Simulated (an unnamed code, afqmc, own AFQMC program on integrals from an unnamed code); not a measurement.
SiNH at 19 levels of theory: results, times and hardware

SiNH has 3 atoms, and is taken here as neutral and with spin multiplicity 1. A run at the CCSD(T)/def2-QZVPP level (157 basis functions) took 2.2 s in the unnamed code, on one NVIDIA H100 GPU and 2 threads of an AMD EPYC 7R13 (Zen 3).

Neighbour distances: Si–N 1.55 Å, N–H 1.00 Å. The geometry need not be a minimum. Single points, computed with the unnamed code.

Method          Basis                       Energy (hartree)  Correlation energy (hartree)  HOMO–LUMO gap (eV)  Dipole (D)  Wall time  Hardware                                            Notes
PBE             6-31G (24 functions)        −344.55395        –                             5.20                –           0.36 s     1 thread, Arm Neoverse V1
revPBE          6-31G (24 functions)        −344.69255        –                             –                   –           0.39 s     1 thread, Arm Neoverse V1
r²SCAN          6-31G (24 functions)        −344.70443        –                             –                   –           0.87 s     1 thread, Arm Neoverse V1
HF              6-31G (24 functions)        −343.86791        –                             13.09               0.28        0.21 s     1 thread, Arm Neoverse V1                           also forces
B3LYP           6-31G (24 functions)        −344.78327        –                             –                   –           0.39 s     1 thread, Arm Neoverse V1
HSE06           6-31G (24 functions)        −344.56378        –                             –                   –           0.51 s     1 thread, Arm Neoverse V1
PBE0            6-31G (24 functions)        −344.57256        –                             7.25                –           0.39 s     1 thread, Arm Neoverse V1
B2PLYP          6-31G (24 functions)        −344.56182        –                             –                   –           0.54 s     1 thread, Arm Neoverse V1                           6 frozen orbitals
MP2             6-31G (24 functions)        −344.04270        −0.17479                      –                   –           0.82 s     1 thread, AMD EPYC                                  6 frozen orbitals
RPA@PBE         6-31G (24 functions)        −344.12067        −0.26817                      –                   –           0.57 s     1 thread, Arm Neoverse V1                           6 frozen orbitals
MRCISD+Q(2,2)   6-31G (24 functions)        −344.05100        –                             –                   –           0.42 s     1 thread, Arm Neoverse V1                           frozen core
SC-NEVPT2(2,2)  6-31G (24 functions)        −344.04027        –                             –                   –           0.30 s     1 thread, Arm Neoverse V1                           frozen core
CCSD            6-31G (24 functions)        −344.04678        −0.17887                      –                   –           0.24 s     1 thread, Arm Neoverse V1                           6 frozen orbitals
CCSD(T)         6-31G (24 functions)        −344.05484        −0.18693                      –                   –           0.24 s     1 thread, Arm Neoverse V1                           6 frozen orbitals
CCSD(T)         def2-QZVPP (157 functions)  −344.33691        −0.35375                      –                   –           2.2 s      1 × NVIDIA H100 + 2 threads, AMD EPYC 7R13 (Zen 3)  6 frozen orbitals
CCSDT           6-31G (24 functions)        −344.06008        −0.19217                      –                   –           11 s       1 thread, Intel Xeon at 2.5 GHz                     no frozen orbitals
CCSDT(Q)        6-31G (24 functions)        −344.05631        −0.18840                      –                   –           0.84 s     1 thread, Arm Neoverse V1                           6 frozen orbitals
CCSDTQ          6-31G (24 functions)        −344.05612        −0.18821                      –                   –           7.5 s      1 thread, Arm Neoverse V1                           6 frozen orbitals
full CI         6-31G (24 functions)        −344.05616        –                             –                   –           99 s       1 thread, Arm Neoverse V1                           6 frozen orbitals

At the same numerical settings on the same kind of machine, full CI/6-31G took about 13 times as long as CCSDTQ/6-31G. CCSDTQ/6-31G lies 1.28 millihartree below CCSD(T)/6-31G. A busy host probably lengthened the run of CCSDT/6-31G.

Another geometry was used too. Neighbour distances: Si–N 1.70 Å, N–H 1.02 Å. Single point, run with afqmc (an in-house AFQMC program). Settings: cc-pVDZ (37 functions); unrestricted; 10 correlated electrons; integrals made beforehand; AFQMC/HF (phaseless, with the HF trial state; statistical error 1.22 millihartree) on one NVIDIA H100 GPU and 2 threads of an AMD EPYC 7R13 (Zen 3). Result: energy −344.20473 hartree.

Neighbour distances at the start: Si–N 1.55 Å, N–H 1.00 Å. Geometry optimisations, computed with the unnamed code. Settings: cc-pV(T+d)Z (83 functions).

Method   Energy (hartree)  Correlation energy (hartree)  Dipole (D)  Wall time  Hardware                                              Notes
B3LYP    −344.88035        –                             0.17        21 s       2 threads, Intel Xeon Platinum 8259CL (Cascade Lake)
CCSD(T)  −344.31053        −0.33682                      –           35 s       2 threads, Arm Neoverse N1                            6 frozen orbitals

No ratio is drawn from the two times, since the runs differ in hardware and settings.

Neighbour distances: Si–N 1.70 Å, N–H 1.02 Å. Single points, run with the unnamed code.

Method   Basis                   Energy (hartree)  Wall time  Hardware                                            Notes
PBE      cc-pVTZ (78 functions)  −344.62423        0.94 s     1 thread, AMD EPYC 7R13 (Zen 3)                     unrestricted
full CI  6-31G (24 functions)    −344.04126        11 s       1 × NVIDIA H100 + 2 threads, AMD EPYC 7R13 (Zen 3)  6 frozen orbitals

No ratio is drawn from the two times, since the runs differ in hardware and settings.

The CCSD(T)/def2-QZVPP run was launched with:
    dft run in.yaml --threads 2 --pin off --events-out ev --progress --plain --max-ram 15360MiB --backend cuda --devices 0, --max-vram 18GiB

Each time is the wall time of a single run on a shared host, where other jobs can slow it. Other jobs may have used the GPU too. The times of the unnamed code are those of a development build of December 2026. Unless noted, its times include a search for a lower state from other starts. Results belong to these settings; their convergence is not shown here.
